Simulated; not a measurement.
# TaS3 at 2 levels of theory: results, times and hardware

The system is a crystal of composition TaS3. A relaxation of cell and atoms at the r²SCAN level (4 atoms, 4×4×4 k mesh) finished in 18 s, on 1 thread of an Arm Neoverse V2. Every run below took under a minute.

Starting cell: 4 atoms, space group Pm-3m, edges of 4.654 Å, angles of 90°, 25.20 Å³ per atom. Relaxations of cell and atoms, computed with an electronic-structure code. Settings: a 4×4×4 k mesh; no spin polarisation. Each run used 1 thread of an Arm Neoverse V2.
- PBE (plane waves to 420 eV with PAW): 5.8 s; relaxed volume 27.79 Å³/atom, no gap
- r²SCAN (plane waves to 500 eV with PAW): 18 s; relaxed volume 27.48 Å³/atom, no gap

No cost ratio is given, since the runs differ in settings.

The r²SCAN run was launched with `dft run input.yaml --threads 1 --pin off --max-ram 3072MiB --backend cpu --events-out ev --progress --plain --runs-dir out`.

Times are wall-clock times, each measured once on a shared host, where other jobs can slow it. The program was a development build of December 2026, and later builds may differ in speed. Results belong to these settings; their convergence is not shown here.
